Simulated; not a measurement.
# Timings for C5H3BrO3: r²SCAN, CCSD(T) and more

C5H3BrO3 (SMILES O=C(O)c1ccc(Br)o1) has 12 atoms, and is taken here as neutral and with spin multiplicity 1. A run at the CCSD(T)/def2-SVP level (159 basis functions) finished in 68 s, on 4 threads of an Arm Neoverse V2. Every run below took under five minutes.

Neighbour distances include: C–Br 1.86 Å, C–O 1.21 to 1.37 Å, C–C 1.37 to 1.47 Å, O–H 0.97 Å. Single points, computed with an electronic-structure code. Each run used 4 threads of an Arm Neoverse V2.

| Method | Basis | Energy (hartree) | Correlation energy (hartree) | Wall time | Notes |
| --- | --- | --- | --- | --- | --- |
| MP2 | def2-TZVPP (338 functions) | −2989.98462 | −1.74617 | 11 s | 17 frozen orbitals |
| CCSD(T) | def2-SVP (159 functions) | −2988.92518 | −1.49023 | 68 s | 17 frozen orbitals |

No cost ratio is given, since the runs differ in settings.

Another geometry was used too. Neighbour distances include: C–Br 1.86 Å, C–O 1.20 to 1.35 Å, C–C 1.37 to 1.46 Å, O–H 0.97 Å. Single point, computed with an electronic-structure code. Settings: def2-SVP (159 functions); no search from other starts. r²SCAN-D4 took 2.1 s on 4 threads of an Arm Neoverse V2. Result: energy −2991.31298 hartree.

The CCSD(T)/def2-SVP run was launched with `dft run input.yaml --threads 4 --pin off --max-ram 7830MiB --events-out events.jsonl --progress --plain --runs-dir runs`.

Each time is the wall time of a single run on a host shared with other jobs, which makes it rough. The program was a development build of December 2026, and later builds may differ in speed. Unless noted, its times include a search for a lower state from other starts. Results belong to these settings; their convergence is not shown here.
